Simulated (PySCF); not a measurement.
# C3H3ErO6 at 4 levels of theory: results, times and hardware

C3H3ErO6 has 13 atoms, and is taken here as neutral and with spin multiplicity 1. A run at the B3LYP level (174 basis functions) needed 15 s in PySCF, on 4 threads of an AMD EPYC 7R43 (Zen 3), building on an earlier run. Every run below took under a minute.

Neighbour distances: Er–O 2.31 Å, Er–C 2.65 Å, C–O 1.28 Å, C–H 1.12 Å. Single points with forces, run with PySCF 2.14.0. Settings: Er lcecp-1-SVP with ECP57, O def2-SVP, C def2-SVP, H def2-SVP (174 functions); density fitting; 11 f electrons in the core, outside the multiplicity; started from an earlier run. Each one ran with 4 threads of an AMD EPYC 7R43 (Zen 3).

| Method | Energy (hartree) | HOMO–LUMO gap (eV) | Wall time |
| --- | --- | --- | --- |
| BP86 | −605.66166 | 5.27 | 16 s |
| HF | −602.21360 | 15.41 | 7.8 s |
| B3LYP | −605.60431 | 7.50 | 15 s |
| TPSSh | −605.59224 | 6.63 | 24 s |

No ratio to BP86 is drawn for B3LYP or TPSSh, because of a start from an earlier run.

The B3LYP run was launched with `OMP_NUM_THREADS=4 python run.py`.

Each time is the wall time of a single run on a shared host, where other jobs can slow it. The results hold for the settings shown, and need not be converged.
